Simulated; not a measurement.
# What HF and r²SCAN cost for C3HBeZn

C3HBeZn (SMILES [Zn][C]1=[C]2[CH+][Be-]12) has 6 atoms, and is taken here as neutral and with spin multiplicity 2. A run at the r²SCAN-D4/def2-SVP level (87 basis functions) needed 3.3 s, on 2 threads of an Intel Xeon Platinum 8375C (Ice Lake).

Neighbour distances: Zn–C 1.95 Å, C–C 1.31 to 1.32 Å, Be–C 1.76 to 1.94 Å, C–H 1.08 Å. Single points, computed with an electronic-structure code. Settings: unrestricted. Hardware for each run: 2 threads of an Intel Xeon Platinum 8375C (Ice Lake).
- r²SCAN-D4 (def2-SVP, 87 functions; no search from other starts): 3.3 s; energy −1908.40814 hartree
- HF (STO-3G, 39 functions): 8.4 s; energy −1884.50736 hartree

No cost ratio is given, since the runs differ in settings. ⟨S²⟩ of the unrestricted determinant reaches 2.87, against 0.75 for a pure spin state.

The r²SCAN-D4/def2-SVP run was launched with `dft run input.yaml --threads 2 --pin off --max-ram 4350MiB --events-out events.jsonl --progress --plain --runs-dir runs`.

Times are wall-clock times, each measured once on a shared host, where other jobs can slow it. The times of the program are those of a development build of December 2026. Unless noted, its times include a search for a lower state from other starts. The results hold for the settings shown, and need not be converged.
